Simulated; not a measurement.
# The cost of calculations on C2H8OSi2

C2H8OSi2 (SMILES C1O[SiH2]C[SiH2]1) has 13 atoms, and is taken here as neutral and with spin multiplicity 1. A run at the CCSD(T)/def2-TZVPP level (289 basis functions) needed 4.3 min, on 4 threads of an Arm Neoverse V1. Every run below took under five minutes.

Neighbour distances include: Si–O 1.66 Å, Si–C 1.88 to 1.91 Å, C–O 1.43 Å, Si–H 1.48 to 1.49 Å. Single points, run with an electronic-structure code. Hardware for each run: 4 threads of an Arm Neoverse V1.

| Method | Basis | Energy (hartree) | Correlation energy (hartree) | HOMO–LUMO gap (eV) | Dipole (D) | Wall time | Notes |
| --- | --- | --- | --- | --- | --- | --- | --- |
| BLYP-D4 | def2-TZVPP (289 functions) | −735.30749 | – | 5.80 | – | 3.1 s |  |
| revPBE-D4 | def2-TZVPP (289 functions) | −735.21316 | – | 5.82 | – | 2.9 s |  |
| B97M-V | def2-TZVPP (289 functions) | −735.18826 | – | 6.36 | – | 13 s |  |
| r²SCAN-D4 | def2-TZVPP (289 functions) | −735.21942 | – | 6.46 | 1.29 | 7.0 s | also forces |
| HSE06-D4 | def2-TZVPP (289 functions) | −734.91895 | – | 7.25 | – | 4.8 s |  |
| PBE0-D4 | def2-TZVPP (289 functions) | −734.94140 | – | 8.02 | – | 4.4 s |  |
| r²SCAN0-D4 | def2-TZVPP (289 functions) | −735.19634 | – | 8.48 | – | 7.5 s |  |
| B2PLYP | def2-TZVPP (289 functions) | −734.98794 | – | – | – | 7.5 s | 13 frozen orbitals |
| MP2 | def2-QZVPP (551 functions) | −734.15543 | −0.88096 | – | – | 34 s | 13 frozen orbitals |
| RPA@PBE | def2-TZVPP (289 functions) | −734.58743 | −1.40506 | – | – | 7.5 s | 13 frozen orbitals |
| CCSD(T) | def2-TZVPP (289 functions) | −734.15809 | −0.90924 | – | – | 4.3 min | 13 frozen orbitals |

On like hardware and at like settings, B2PLYP/def2-TZVPP took about 2.5 times as long as BLYP-D4/def2-TZVPP, RPA@PBE/def2-TZVPP about 2.5 times and CCSD(T)/def2-TZVPP about 85 times. No ratio to BLYP-D4/def2-TZVPP is drawn for r²SCAN-D4/def2-TZVPP or MP2/def2-QZVPP, since the runs differ in settings.

The CCSD(T)/def2-TZVPP run was launched with `dft run in.yaml --threads 4 --pin off --events-out ev --progress --plain --max-ram 10444MiB`.

Each time is the wall time of a single run on a host shared with other jobs, which makes it rough. The times of the program are those of a development build of December 2026. Unless noted, its times include a search for a lower state from other starts. Results belong to these settings; their convergence is not shown here.
